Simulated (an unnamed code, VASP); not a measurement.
# How long does r²SCAN take for ZrPbI6?

The system is a crystal of composition ZrPbI6. A relaxation of cell and atoms at the r²SCAN+rVV10 level (8 atoms, 4×4×4 k mesh) took 3.1 h in VASP, with 1 MPI rank on an AMD EPYC (Zen 5).

Starting cell: 8 atoms, space group R-3m, edges of 6.748 Å, angles of 87.9°, 38.34 Å³ per atom. Relaxation of cell and atoms, run with VASP 6.6.1. Settings: plane waves to 600 eV with PAW (I, Pb_d, Zr_sv); a 4×4×4 k mesh; no spin polarisation. r²SCAN+rVV10 took 3.1 h with 1 MPI rank on an AMD EPYC (Zen 5). Result: relaxed volume 40.90 Å³/atom, no gap.

The time of r²SCAN+rVV10 includes a first step with PBE, which took 3.1 min.

Starting cell: 8 atoms, space group R-3m, edges of 7.215 Å, angles of 98.3°, 45.31 Å³ per atom. Relaxation of cell and atoms, run with the unnamed code. Settings: plane waves to 420 eV with PAW; a 4×4×4 k mesh; no spin polarisation; PBEsol. Result: relaxed volume 38.34 Å³/atom, no gap.

Each step of the r²SCAN+rVV10 run was launched with `mpirun -np 1 vasp_std > vasp.out`.

Times are wall-clock times, each measured once on a host shared with other jobs, which makes it rough. The results hold for the settings shown, and need not be converged.
